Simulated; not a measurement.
# Timings for CH3OS: PBE, CCSD(T) and more

CH3OS has 6 atoms, and is taken here with a charge of +1 and with spin multiplicity 1. A run at the CCSD(T)/def2-TZVPP level (146 basis functions) took 12 s, on 2 threads of an Intel Xeon Platinum 8259CL (Cascade Lake). Every run below took under a minute.

Neighbour distances include: S–O 1.56 Å, C–S 1.50 Å, S–H 1.37 Å, O–H 0.98 Å. Single points, run with an electronic-structure code. Settings: def2-TZVPP (146 functions). Hardware for each run: 2 threads of an Intel Xeon Platinum 8259CL (Cascade Lake).

| Method | Energy (hartree) | Correlation energy (hartree) | HOMO–LUMO gap (eV) | Wall time | Notes |
| --- | --- | --- | --- | --- | --- |
| PBE-D4 | −512.63607 | – | – | 1.1 s |  |
| r²SCAN-D4 | −512.84156 | – | – | 2.0 s |  |
| B3LYP-D4 | −512.94589 | – | – | 1.8 s |  |
| PBE0-D4 | −512.65909 | – | 5.75 | 1.6 s |  |
| ωB97M-V | −512.85682 | – | – | 4.1 s |  |
| CCSD(T) | −512.23415 | −0.62513 | – | 12 s | 7 frozen orbitals |

At the same numerical settings on the same kind of machine, r²SCAN-D4 took about 1.7 times as long as PBE-D4, ωB97M-V about 3.6 times and CCSD(T) about 10 times.

The CCSD(T) run was launched with `dft run in.yaml --threads 2 --pin off --events-out ev --progress --plain --max-ram 4352MiB`.

Times are wall-clock times, each measured once on a host shared with other jobs, which makes it rough. The times of the program are those of a development build of December 2026. Unless noted, its times include a search for a lower state from other starts. Results belong to these settings; their convergence is not shown here.
